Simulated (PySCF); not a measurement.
# CH4S: results and run times by method

CH4S has 6 atoms, and is taken here with a charge of −1 and with spin multiplicity 2. A run at the CCSD(T)/ma-def2-TZVP level (100 basis functions) finished in 78 s in PySCF, on 1 thread of an Intel Xeon Platinum 8488C (Sapphire Rapids). Every run below took under five minutes.

Neighbour distances: C–S 1.81 Å, S–H 1.35 Å, C–H 1.10 Å. Single points, run with PySCF 2.14.0 (with in-house routines). Settings: ma-def2-TZVP (100 functions); unrestricted. Hardware for each run: 1 thread of an Intel Xeon Platinum 8488C (Sapphire Rapids).

| Method | Energy (hartree) | Correlation energy (hartree) | Wall time | Notes |
| --- | --- | --- | --- | --- |
| HF | −437.70311 | – | 0.58 s | density fitting |
| B3LYP-D3(BJ) | −438.72932 | – | 2.8 s | density fitting |
| MP2 | −438.06305 | −0.35991 | 2.1 s | 6 frozen orbitals |
| CCSD(T) | −438.11542 | −0.41229 | 78 s | 6 frozen orbitals |

No ratio to HF is drawn for B3LYP-D3(BJ), MP2 or CCSD(T), because of different settings or a very short run. The highest filled level lies above zero in at least one run, where the extra charge is then held only by the finite basis. MP2 gives 87 % of the correlation energy of CCSD(T).

Times are wall-clock times, each measured once on a host shared with other jobs, which makes it rough. Results belong to these settings; their convergence is not shown here.
